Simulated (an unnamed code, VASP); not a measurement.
# PdGeS3 at 2 levels of theory: results, times and hardware

The system is a crystal of composition PdGeS3. A relaxation of cell and atoms at the r²SCAN+rVV10 level (10 atoms, 8×8×4 k mesh) finished in 4.1 min in the unnamed code, on 4 threads of an Arm Neoverse V1.

Starting cell: 10 atoms, space group Cmcm, edges of 5.744, 5.744 and 9.041 Å, angles of 90°, 90° and 143.9°, 17.59 Å³ per atom. Relaxation of cell and atoms, run with the unnamed code. Further output: fields on a grid. Settings: plane waves to 500 eV with PAW; an 8×8×4 k mesh; no spin polarisation. r²SCAN+rVV10 took 4.1 min on 4 threads of an Arm Neoverse V1. Result: relaxed volume 18.34 Å³/atom, no gap.

The cell is the same as at the start above. Single point with forces and stress, computed with VASP 6.6.1. Settings: plane waves to 500 eV with PAW (Ge_d, Pd, S); a 6×6×2 k mesh; no spin polarisation; PBEsol, with 1 MPI rank on an Intel Xeon. Result: no gap, pressure −0.1 GPa, largest force 0.011 eV/Å.

The r²SCAN+rVV10 run was launched with `dft run input.yaml --threads 4 --pin off --max-ram 4608MiB --backend cpu --events-out ev --progress --plain --runs-dir out`.

Times are wall-clock times, each measured once on a host shared with other jobs, which makes it rough. The times of the unnamed code are those of a development build of December 2026. Results belong to these settings; their convergence is not shown here.
